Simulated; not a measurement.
# What PBE and CCSDT(Q) cost for CBGe

CBGe has 3 atoms, and is taken here as neutral and with spin multiplicity 2. A run at the CCSDT(Q)/cc-pVTZ level (103 basis functions) took 58 s, on one NVIDIA H100 GPU and 2 threads of an AMD EPYC 7R13 (Zen 3). Every run below took under a minute.

Neighbour distances: B–Ge 2.02 Å, B–C 1.40 Å. Single points, run with an electronic-structure code. Settings: cc-pVTZ (103 functions).

| Method | Energy (hartree) | Correlation energy (hartree) | Wall time | Hardware | Notes |
| --- | --- | --- | --- | --- | --- |
| PBE | −2139.37930 | – | 11 s | 1 × NVIDIA H100 + 2 threads, AMD EPYC 7R13 (Zen 3) | unrestricted |
| B97M-V | −2139.39776 | – | 23 s | 1 × NVIDIA H100 + 2 threads, AMD EPYC 7R13 (Zen 3) | unrestricted |
| r²SCAN | −2139.72929 | – | 11 s | 1 × NVIDIA H100 + 2 threads, AMD EPYC 7R13 (Zen 3) | unrestricted |
| HF | −2137.78797 | – | 26 s | 1 thread, AMD EPYC 7R13 (Zen 3) | unrestricted |
| B3LYP | −2139.82526 | – | 15 s | 1 × NVIDIA H100 + 2 threads, AMD EPYC 7R13 (Zen 3) | unrestricted |
| PBE0 | −2139.42463 | – | 12 s | 1 × NVIDIA H100 + 2 threads, AMD EPYC 7R13 (Zen 3) | unrestricted |
| ωB97M-V | −2139.62714 | – | 33 s | 1 × NVIDIA H100 + 2 threads, AMD EPYC 7R13 (Zen 3) | unrestricted |
| B2PLYP | −2139.29834 | – | 19 s | 1 × NVIDIA H100 + 2 threads, AMD EPYC 7R13 (Zen 3) | 16 frozen orbitals; unrestricted |
| RPA@PBE | −2138.24101 | −0.55074 | 8.0 s | 1 × NVIDIA H100 + 2 threads, AMD EPYC 7R13 (Zen 3) | 16 frozen orbitals; unrestricted |
| CCSD(T) | −2138.08673 | −0.29873 | 47 s | 1 × NVIDIA H100 + 2 threads, AMD EPYC 7R13 (Zen 3) | 16 frozen orbitals; unrestricted |
| CCSDT(Q) | −2138.09895 | −0.38771 | 58 s | 1 × NVIDIA H100 + 2 threads, AMD EPYC 7R13 (Zen 3) | 16 frozen orbitals; restricted open-shell |

No ratio to PBE is drawn for the higher levels, because of different settings or searches for a lower state. ⟨S²⟩ of the unrestricted determinant reaches 2.26, against 0.75 for a pure spin state. The T1 diagnostic reaches 0.088, so coupled cluster is less dependable here than usual.

The CCSDT(Q) run was launched with `dft run in.yaml --threads 2 --pin off --events-out ev --progress --plain --max-ram 24576MiB --backend cuda --devices 0, --max-vram 18GiB`.

Each time is the wall time of a single run on a shared host, where other jobs can slow it. Other jobs may have used the GPU too. The program was a development build of December 2026, and later builds may differ in speed. Unless noted, its times include a search for a lower state from other starts. Results belong to these settings; their convergence is not shown here.
